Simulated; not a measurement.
Timings for FeF6: PBE, r²SCAN and more

The system is a crystal of composition FeF6. A run at the r²SCAN level (7 atoms, 8×8×8 k mesh) needed 39 s, on 4 threads of an Intel Xeon Platinum 8488C (Sapphire Rapids). Every run below took under a minute.

Cell: 7 atoms, space group Im-3m, edges of 5.618 Å, angles of 109.5°, 19.50 Å³ per atom. Single points with forces, stress and populations, run with an electronic-structure code. Settings: spin-polarised.

Method  Basis        k mesh  Gap (eV)  Pressure (GPa)  Largest force (eV/Å)  Net moment (μB)  Wall time  Hardware                                                Notes
PBE     PAW, 420 eV  6×6×6   none      −0.1            0.033                 3.88             17 s       1 thread, Arm Neoverse V2
PBEsol  PAW, 420 eV  8×8×8   none      −2.0            0.491                 3.97             27 s       4 threads, Intel Xeon Platinum 8488C (Sapphire Rapids)  also bands on a path, DOS, Bader charges and fields on a grid
r²SCAN  PAW, 500 eV  8×8×8   none      −2.7            –                     4.00             39 s       4 threads, Intel Xeon Platinum 8488C (Sapphire Rapids)  also bands on a path, DOS, Bader charges and fields on a grid

No ratio to PBE is drawn for r²SCAN, since the runs differ in hardware and settings.

The r²SCAN run was launched with:
    dft run input.yaml --threads 4 --pin off --max-ram 8192MiB --backend cpu --events-out ev --progress --plain --runs-dir out

Times are wall-clock times, each measured once on a host shared with other jobs, which makes it rough. The program was a development build of December 2026, and later builds may differ in speed. With spin, its times can include a search for a lower state. Some runs may not have reached the lowest state. Results belong to these settings; their convergence is not shown here.
